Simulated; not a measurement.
# How long does r²SCAN take for RbNa26F27?

The system is a supercell of composition RbNa26F27. A run at the r²SCAN level (54 atoms, 3×3×3 k mesh) needed 3.2 min, on 1 thread of an Arm Neoverse V1. Every run below took under ten minutes.

Starting cell: 54 atoms, edges of 9.698 Å, angles of 60°, 11.94 Å³ per atom. Relaxation of the atoms, run with an electronic-structure code. Further output: populations, fields on a grid and field gradients. Settings: plane waves to 420 eV with PAW; a 3×3×3 k mesh; no spin polarisation. PBE took 5.6 min on 1 thread of an Arm Neoverse V1. Result: gap 6.50 eV.

Cell: 54 atoms, edges of 9.698 Å, angles of 60°, 11.94 Å³ per atom. Its atoms' positions may differ from those above. Single point with forces, stress, populations and field gradients, computed with an electronic-structure code. Settings: plane waves to 500 eV with PAW; a 3×3×3 k mesh; no spin polarisation. r²SCAN took 3.2 min on 1 thread of an Arm Neoverse V1. Result: gap 7.31 eV, pressure 2.8 GPa, largest force 0.070 eV/Å.

The r²SCAN run was launched with `dft run input.yaml --threads 1 --pin off --max-ram 3072MiB --backend cpu --events-out ev --progress --plain --runs-dir out`.

Times are wall-clock times, each measured once on a host shared with other jobs, which makes it rough. The times of the program are those of a development build of December 2026. Gaps lie between the cell's highest filled and lowest empty level on the k mesh. Results belong to these settings; their convergence is not shown here.
